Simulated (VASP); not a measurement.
The cost of calculations on SO

The system is a crystal of composition SO. A run at the r²SCAN level (2 atoms, 13×13×13 k mesh) finished in 28 s in VASP, with 1 MPI rank on an Intel Xeon 6975P-C (Granite Rapids). Every run below took under five minutes.

Cell: 2 atoms, space group Fm-3m, edges of 3.246 Å, angles of 60°, 12.10 Å³ per atom. Single points, computed with VASP 6.6.1. Settings: plane waves to 520 eV with PAW (O, S); no spin polarisation.

Method  k mesh    Gap (eV)  Pressure (GPa)  Wall time  Hardware                                         Notes
PBE     41×41×41  none      2.4             4.3 min    1 MPI rank, AMD EPYC (Zen 5)                     also fields on a grid
r²SCAN  13×13×13  none      0.5             28 s       1 MPI rank, Intel Xeon 6975P-C (Granite Rapids)

No cost ratio is given, since the runs differ in hardware and settings. The time of r²SCAN includes a first step with PBE, which took 6.4 s.

Each step of the r²SCAN run was launched with:
    mpirun -np 1 vasp_std > vasp.out

Times are wall-clock times, each measured once on a host shared with other jobs, which makes it rough. Results belong to these settings; their convergence is not shown here.
